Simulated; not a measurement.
# The cost of calculations on YbZn2

The system is a crystal of composition YbZn2. A run at the r²SCAN level (12 atoms, 6×6×4 k mesh) needed 49 s, on 1 thread of an Intel Xeon 6975P-C (Granite Rapids).

Cell: 12 atoms, space group P6_3/mmc, edges of 5.544, 5.544 and 8.753 Å, angles of 90°, 90° and 120°, 19.42 Å³ per atom. Single points with forces and stress, computed with an electronic-structure code. Settings: a 6×6×4 k mesh; no spin polarisation. Each run used 1 thread of an Intel Xeon 6975P-C (Granite Rapids).
- PBE (plane waves to 420 eV with PAW): 21 s; no gap, pressure 0.0 GPa, largest force 0.012 eV/Å
- r²SCAN (plane waves to 500 eV with PAW): 49 s; no gap, pressure −2.5 GPa, largest force 0.048 eV/Å

No cost ratio is given, since the runs differ in settings.

The r²SCAN run was launched with `dft run input.yaml --threads 1 --pin off --max-ram 2560MiB --backend cpu --events-out ev --progress --plain --runs-dir out`.

Times are wall-clock times, each measured once on a host shared with other jobs, which makes it rough. The program was a development build of December 2026, and later builds may differ in speed. Results belong to these settings; their convergence is not shown here.
